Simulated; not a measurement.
C5H5BFN at 3 levels of theory: results, times and hardware

C5H5BFN (SMILES Bc1cncc(F)c1) has 13 atoms, and is taken here as neutral and with spin multiplicity 1. A run at the CCSD(T)/def2-SVP level (137 basis functions) needed 16 s, on 2 threads of an Intel Xeon 6975P-C (Granite Rapids).

Neighbour distances include: C–F 1.34 Å, C–N 1.33 Å, C–C 1.39 to 1.41 Å, B–C 1.54 Å. Single points, run with an electronic-structure code. Each run used 2 threads of an Intel Xeon 6975P-C (Granite Rapids).

Method   Basis                       Energy (hartree)  Correlation energy (hartree)  Wall time  Notes
MP2      def2-TZVPP (318 functions)  −372.25159        −1.31234                      9.9 s      8 frozen orbitals
CCSD(T)  def2-SVP (137 functions)    −371.65911        −1.14515                      16 s       8 frozen orbitals

No ratio is drawn from the two times, since the runs differ in settings.

Another geometry was used too. Neighbour distances include: C–F 1.35 Å, C–N 1.32 Å, C–C 1.38 to 1.40 Å, B–C 1.55 Å. Single point, run with an electronic-structure code. Settings: def2-SVP (137 functions); no search from other starts. r²SCAN-D4 took 1.5 s on 2 threads of an Intel Xeon 6975P-C (Granite Rapids). Result: energy −372.46999 hartree, HOMO–LUMO gap 3.24 eV.

The CCSD(T)/def2-SVP run was launched with:
    dft run input.yaml --threads 2 --pin off --max-ram 5220MiB --events-out events.jsonl --progress --plain --runs-dir runs

Each time is the wall time of a single run on a shared host, where other jobs can slow it. The program was a development build of December 2026, and later builds may differ in speed. Unless noted, its times include a search for a lower state from other starts. The results hold for the settings shown, and need not be converged.
